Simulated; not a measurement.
# Timings for Si19AsH32: PBE, PBE-QIDH and more

Si19AsH32 has 52 atoms, and is taken here with a charge of −1 and with spin multiplicity 3, which need not be its ground state. A run at the PBE-QIDH/def2-SVP level (534 basis functions) needed 10 s, on one NVIDIA H100 GPU and 2 threads of an AMD EPYC 7R13 (Zen 3), building on an earlier run. Every run below took under a minute.

Neighbour distances: Si–As 2.39 Å, Si–Si 2.35 to 2.39 Å, Si–H 1.51 to 1.53 Å. Single points, computed with an electronic-structure code. Settings: unrestricted; no search from other starts. Each one ran with one NVIDIA H100 GPU and 2 threads of an AMD EPYC 7R13 (Zen 3).

| Method | Basis | Energy (hartree) | Wall time | Notes |
| --- | --- | --- | --- | --- |
| PBE-D4 | def2-SVP (534 functions) | −7750.53495 | 6.5 s | density fitting; started from an earlier run |
| B97M-V | def2-SVP (534 functions) | −7751.84558 | 13 s | density fitting; started from an earlier run |
| r²SCAN-D4 | def2-SVP (534 functions) | −7753.19372 | 8.5 s | density fitting; started from an earlier run |
| HF | STO-3G (221 functions) | −7654.48708 | 2.7 s |  |
| B3LYP-D4 | def2-SVP (534 functions) | −7754.18745 | 7.0 s | density fitting; started from an earlier run |
| PBE0-D4 | def2-SVP (534 functions) | −7751.16686 | 4.1 s | density fitting; started from an earlier run |
| PBE-QIDH | def2-SVP (534 functions) | −7748.89870 | 10 s | 104 frozen orbitals; density fitting; started from an earlier run |

No ratio to PBE-D4/def2-SVP is drawn for the higher levels, because of a start from an earlier run.

The PBE-QIDH/def2-SVP run was launched with `dft run in.yaml --threads 2 --pin off --events-out ev --progress --plain --max-ram 31744MiB --backend cuda --devices 0, --max-vram 18GiB`.

Each time is the wall time of a single run on a shared host, where other jobs can slow it. Other jobs may have used the GPU too. The program was a development build of December 2026, and later builds may differ in speed. The results hold for the settings shown, and need not be converged.
